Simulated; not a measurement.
# The cost of calculations on CH4AlBrSi

CH4AlBrSi (SMILES C=[SiH][AlH][Br]) has 8 atoms, and is taken here as neutral and with spin multiplicity 1. A run at the r²SCAN-D4/def2-SVP level (102 basis functions) took 1.9 s, on 2 threads of an Arm Neoverse V2. Every run below took under ten seconds.

Neighbour distances include: Al–Br 2.27 Å, Al–Si 2.40 Å, Si–C 1.77 Å, Si–H 1.48 Å. Single points, computed with an electronic-structure code. Each run used 2 threads of an Arm Neoverse V2.

| Method | Basis | Energy (hartree) | Wall time | Notes |
| --- | --- | --- | --- | --- |
| r²SCAN-D4 | def2-SVP (102 functions) | −3145.99885 | 1.9 s | no search from other starts |
| HF | STO-3G (45 functions) | −3108.99271 | 0.20 s |  |

No ratio is drawn from the two times, since the runs differ in settings.

The r²SCAN-D4/def2-SVP run was launched with `dft run input.yaml --threads 2 --pin off --max-ram 4350MiB --events-out events.jsonl --progress --plain --runs-dir runs`.

Each time is the wall time of a single run on a host shared with other jobs, which makes it rough. The times of the program are those of a development build of December 2026. Unless noted, its times include a search for a lower state from other starts. Results belong to these settings; their convergence is not shown here.
